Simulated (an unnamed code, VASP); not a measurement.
# The cost of calculations on Mg2ZnP2

The system is a crystal of composition Mg2ZnP2. A relaxation of cell and atoms at the r²SCAN+rVV10 level (10 atoms, 6×6×6 k mesh) took 75 s in the unnamed code, on 4 threads of an Intel Xeon Platinum 8488C (Sapphire Rapids).

Starting cell: 10 atoms, space group Ibam, edges of 6.720 Å, angles of 124.6°, 75.7° and 132.8°, 17.85 Å³ per atom. Relaxation of cell and atoms, run with the unnamed code. Settings: plane waves to 500 eV with PAW; a 6×6×6 k mesh; no spin polarisation. r²SCAN+rVV10 took 75 s on 4 threads of an Intel Xeon Platinum 8488C (Sapphire Rapids). Result: relaxed volume 17.93 Å³/atom, gap 0.34 eV.

The cell is the same as at the start above. Single point with forces and stress, computed with VASP 6.6.1. Settings: plane waves to 600 eV with PAW (Mg, P, Zn); a 6×6×6 k mesh; no spin polarisation; PBEsol. Result: gap 0.09 eV, pressure 0.0 GPa, largest force 0.022 eV/Å.

The r²SCAN+rVV10 run was launched with `dft run input.yaml --threads 4 --pin off --max-ram 4608MiB --backend cpu --events-out ev --progress --plain --runs-dir out`.

Times are wall-clock times, each measured once on a shared host, where other jobs can slow it. The unnamed code was a development build of December 2026, and later builds may differ in speed. Gaps are read on the k mesh, which can miss the band edges. Results belong to these settings; their convergence is not shown here.
